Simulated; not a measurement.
# The cost of calculations on NiGe2O5

The system is a crystal of composition NiGe2O5. A run at the r²SCAN level (8 atoms, 12×12×12 k mesh) needed 1.8 min, on 1 thread of an Arm Neoverse V2. Every run below took under five minutes.

Cell: 8 atoms, space group R-3m, edges of 12.877 Å, angles of 13.4°, 12.55 Å³ per atom. Single points with forces and stress, computed with an electronic-structure code. Settings: a 12×12×12 k mesh; no spin polarisation. Hardware for each run: 1 thread of an Arm Neoverse V2.
- PBE (plane waves to 420 eV with PAW; also bands on a path, DOS, Bader charges, populations and fields on a grid): 4.5 min; no gap, pressure 0.0 GPa, largest force 0.002 eV/Å
- r²SCAN (plane waves to 500 eV with PAW): 1.8 min; no gap, pressure −6.2 GPa, largest force 0.483 eV/Å

No ratio is drawn from the two times, since the runs differ in settings.

The r²SCAN run was launched with `dft run input.yaml --threads 1 --pin off --max-ram 2560MiB --backend cpu --events-out ev --progress --plain --runs-dir out`.

Each time is the wall time of a single run on a host shared with other jobs, which makes it rough. The times of the program are those of a development build of December 2026. The results hold for the settings shown, and need not be converged.
